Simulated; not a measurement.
# Timings for C3H6BF: r²SCAN, CCSD(T) and more

C3H6BF (SMILES CC=CBF) has 11 atoms, and is taken here as neutral and with spin multiplicity 1. A run at the CCSD(T)/def2-SVP level (100 basis functions) took 6.3 s, on 2 threads of an Intel Xeon at 2.7 GHz. Every run below took under ten seconds.

Neighbour distances include: B–F 1.33 Å, C–C 1.35 to 1.49 Å, B–C 1.54 Å, C–H 1.10 Å. Single points, computed with an electronic-structure code. Each run used 2 threads of an Intel Xeon at 2.7 GHz.

| Method | Basis | Energy (hartree) | Correlation energy (hartree) | HOMO–LUMO gap (eV) | Dipole (D) | Wall time | Notes |
| --- | --- | --- | --- | --- | --- | --- | --- |
| PBE0 | def2-TZVPD (242 functions) | −242.47677 | – | 6.56 | 2.71 | 5.7 s | also forces |
| MP2 | def2-TZVPP (239 functions) | −242.20512 | −0.84069 | – | – | 4.8 s | 5 frozen orbitals |
| CCSD(T) | def2-SVP (100 functions) | −241.82470 | −0.74139 | – | – | 6.3 s | 5 frozen orbitals |

No ratio to PBE0/def2-TZVPD is drawn for MP2/def2-TZVPP or CCSD(T)/def2-SVP, since the runs differ in settings.

Another geometry was used too. Neighbour distances include: B–F 1.32 Å, C–C 1.34 to 1.49 Å, B–C 1.54 Å, C–H 1.08 to 1.09 Å. Single point, computed with an electronic-structure code. Settings: def2-SVP (100 functions); no search from other starts. r²SCAN-D4 took 1.2 s on 2 threads of an Intel Xeon at 2.7 GHz. Result: energy −242.33552 hartree.

The CCSD(T)/def2-SVP run was launched with `dft run input.yaml --threads 2 --pin off --max-ram 4350MiB --events-out events.jsonl --progress --plain --runs-dir runs`.

Each time is the wall time of a single run on a host shared with other jobs, which makes it rough. The times of the program are those of a development build of December 2026. Unless noted, its times include a search for a lower state from other starts. Results belong to these settings; their convergence is not shown here.
